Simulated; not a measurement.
# What r²SCAN and CCSD(T) cost for C3FO

C3FO (SMILES O=[C+]C#CF) has 5 atoms, and is taken here with a charge of +1 and with spin multiplicity 1. A run at the CCSD(T)/def2-TZVPP level (155 basis functions) took 7.8 s, on 2 threads of an Arm Neoverse V2. Every run below took under ten seconds.

Neighbour distances: C–F 1.22 Å, C–O 1.13 Å, C–C 1.21 to 1.32 Å. Single points, computed with an electronic-structure code. Each run used 2 threads of an Arm Neoverse V2.

| Method | Basis | Energy (hartree) | Correlation energy (hartree) | HOMO–LUMO gap (eV) | Wall time | Notes |
| --- | --- | --- | --- | --- | --- | --- |
| PBE0 | def2-TZVPD (191 functions) | −288.75797 | – | 7.04 | 3.3 s | also forces |
| CCSD(T) | def2-TZVPP (155 functions) | −288.54107 | −0.93206 | – | 7.8 s | 5 frozen orbitals |

No cost ratio is given, since the runs differ in settings.

Another geometry was used too. Neighbour distances: C–F 1.22 Å, C–O 1.12 Å, C–C 1.22 to 1.33 Å. Single point, computed with an electronic-structure code. Settings: def2-SVP (70 functions); no search from other starts. r²SCAN-D4 took 0.81 s on 2 threads of an Arm Neoverse V2. Result: energy −288.58785 hartree.

The CCSD(T)/def2-TZVPP run was launched with `dft run input.yaml --threads 2 --pin off --max-ram 4350MiB --events-out events.jsonl --progress --plain --runs-dir runs`.

Times are wall-clock times, each measured once on a shared host, where other jobs can slow it. The program was a development build of December 2026, and later builds may differ in speed. Unless noted, its times include a search for a lower state from other starts. Results belong to these settings; their convergence is not shown here.
